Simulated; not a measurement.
# The cost of calculations on C3H4FNS

C3H4FNS (SMILES CC(=S)C(=N)F) has 10 atoms, and is taken here as neutral and with spin multiplicity 1. A run at the CCSD(T)/def2-TZVPP level (253 basis functions) finished in 2.3 min, on 4 threads of an AMD EPYC 7B13 (Zen 3).

Neighbour distances include: C–S 1.62 Å, C–F 1.33 Å, C–N 1.25 Å, C–C 1.49 Å. Single points, computed with an electronic-structure code. Each run used 4 threads of an AMD EPYC 7B13 (Zen 3).

| Method | Basis | Energy (hartree) | Correlation energy (hartree) | HOMO–LUMO gap (eV) | Dipole (D) | Wall time | Notes |
| --- | --- | --- | --- | --- | --- | --- | --- |
| BLYP-D4 | def2-TZVPP (253 functions) | −669.55863 | – | 1.62 | – | 1.9 s |  |
| revPBE-D4 | def2-TZVPP (253 functions) | −669.48375 | – | 1.64 | – | 1.7 s |  |
| B97M-V | def2-TZVPP (253 functions) | −669.46716 | – | 2.07 | – | 6.0 s |  |
| r²SCAN-D4 | def2-TZVPP (253 functions) | −669.44388 | – | 1.90 | 1.59 | 3.7 s | also forces |
| HF | pcseg-2 (240 functions) | −667.42653 | – | – | 1.45 | 20 s | unrestricted; also forces |
| CAM-B3LYP-D4 | def2-TZVPP (253 functions) | −669.51207 | – | 6.23 | – | 3.0 s |  |
| HSE06-D4 | def2-TZVPP (253 functions) | −669.15540 | – | 2.96 | – | 2.9 s |  |
| PBE0-D4 | def2-TZVPP (253 functions) | −669.17625 | – | 3.74 | – | 2.6 s |  |
| B2PLYP | def2-TZVPP (253 functions) | −669.28327 | – | – | – | 5.5 s | 10 frozen orbitals |
| MP2 | def2-QZVPP (475 functions) | −668.64672 | −1.18486 | – | – | 21 s | 10 frozen orbitals |
| RPA@PBE | def2-TZVPP (253 functions) | −669.10798 | −1.73942 | – | – | 5.5 s | 10 frozen orbitals |
| CCSD(T) | def2-TZVPP (253 functions) | −668.62432 | −1.18521 | – | – | 2.3 min | 10 frozen orbitals |

On like hardware and at like settings, B2PLYP/def2-TZVPP took about 3.0 times as long as BLYP-D4/def2-TZVPP, RPA@PBE/def2-TZVPP about 3.0 times and CCSD(T)/def2-TZVPP about 73 times. No ratio to BLYP-D4/def2-TZVPP is drawn for r²SCAN-D4/def2-TZVPP or MP2/def2-QZVPP, since the runs differ in settings. ⟨S²⟩ of the unrestricted determinant reaches 0.44, against 0.00 for a pure spin state.

The CCSD(T)/def2-TZVPP run was launched with `dft run in.yaml --threads 4 --pin off --events-out ev --progress --plain --max-ram 10444MiB`.

Each time is the wall time of a single run on a host shared with other jobs, which makes it rough. The program was a development build of December 2026, and later builds may differ in speed. Unless noted, its times include a search for a lower state from other starts. Results belong to these settings; their convergence is not shown here.
